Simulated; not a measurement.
# CHClF2Ge: results and run times by method

CHClF2Ge has 6 atoms, and is taken here as neutral and with spin multiplicity 3, which need not be its ground state. A run at the PBE0/def2-TZVPD level (226 basis functions) took 27 s, on 1 thread of an Arm Neoverse V1. Every run below took under a minute.

Neighbour distances include: Ge–Cl 2.72 Å, Ge–F 1.77 Å, Ge–C 2.05 Å, C–Cl 1.87 Å. Single point, run with an electronic-structure code. Settings: def2-TZVPD (226 functions); unrestricted. PBE0 took 27 s on 1 thread of an Arm Neoverse V1. Result: energy −2774.97834 hartree.

Another geometry was used too. Neighbour distances include: Ge–Cl 2.47 Å, Ge–F 1.82 Å, Ge–C 2.08 Å, C–Cl 1.81 Å. Single point, run with an electronic-structure code. Settings: def2-SVP (97 functions); unrestricted; no search from other starts. r²SCAN-D4 took 6.3 s on 1 thread of an Arm Neoverse V1. Result: energy −2774.73937 hartree.

The PBE0/def2-TZVPD run was launched with `dft run input.yaml --threads 1 --pin off --max-ram 2610MiB --events-out events.jsonl --progress --plain --runs-dir runs`.

Times are wall-clock times, each measured once on a shared host, where other jobs can slow it. The times of the program are those of a development build of December 2026. Unless noted, its times include a search for a lower state from other starts. The results hold for the settings shown, and need not be converged.
